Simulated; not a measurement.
# How long does CCSD(T) take for ZnAlH2OBr?

ZnAlH2OBr has 6 atoms, and is taken here as neutral and with spin multiplicity 1. A run at the CCSD(T)/def2-TZVPP level (213 basis functions) took 85 s, on 4 threads of an Arm Neoverse V2. Every run below took under five minutes.

Neighbour distances include: Al–Br 2.28 Å, Zn–Al 2.90 Å, Al–O 1.69 Å, Al–H 1.57 Å. Single points, run with an electronic-structure code. Each one ran with 4 threads of an Arm Neoverse V2.

| Method | Basis | Energy (hartree) | Correlation energy (hartree) | HOMO–LUMO gap (eV) | Dipole (D) | Wall time | Notes |
| --- | --- | --- | --- | --- | --- | --- | --- |
| LDA | def2-TZVPP (213 functions) | −4664.52503 | – | 3.71 | – | 0.95 s |  |
| revPBE-D4 | def2-TZVPP (213 functions) | −4672.17216 | – | 3.68 | – | 1.6 s |  |
| B97M-V | def2-TZVPP (213 functions) | −4671.67881 | – | 3.84 | – | 7.0 s |  |
| r²SCAN-D4 | def2-TZVPP (213 functions) | −4672.48226 | – | 4.03 | 2.37 | 3.9 s | also forces |
| BHLYP-D4 | def2-TZVPP (213 functions) | −4672.50386 | – | 6.67 | – | 2.9 s |  |
| HSE06-D4 | def2-TZVPP (213 functions) | −4671.83137 | – | 4.41 | – | 3.1 s |  |
| PBE0-D4 | def2-TZVPP (213 functions) | −4671.83802 | – | 5.16 | – | 2.8 s |  |
| PBE-QIDH | def2-TZVPP (213 functions) | −4671.17559 | – | – | – | 4.4 s | 24 frozen orbitals |
| MP2 | def2-QZVPP (376 functions) | −4669.91257 | −1.47538 | – | – | 15 s | 24 frozen orbitals |
| RPA@PBE | def2-TZVPP (213 functions) | −4669.80761 | −1.54558 | – | – | 3.7 s | 24 frozen orbitals |
| CCSD(T) | def2-TZVPP (213 functions) | −4669.43815 | −1.10137 | – | – | 85 s | 24 frozen orbitals |

At the same numerical settings on the same kind of machine, PBE-QIDH/def2-TZVPP took about 2.8 times as long as revPBE-D4/def2-TZVPP, RPA@PBE/def2-TZVPP about 2.4 times and CCSD(T)/def2-TZVPP about 55 times. No ratio to revPBE-D4/def2-TZVPP is drawn for r²SCAN-D4/def2-TZVPP or MP2/def2-QZVPP, since the runs differ in settings.

The CCSD(T)/def2-TZVPP run was launched with `dft run in.yaml --threads 4 --pin off --events-out ev --progress --plain --max-ram 10444MiB`.

Each time is the wall time of a single run on a shared host, where other jobs can slow it. The times of the program are those of a development build of December 2026. Unless noted, its times include a search for a lower state from other starts. The results hold for the settings shown, and need not be converged.
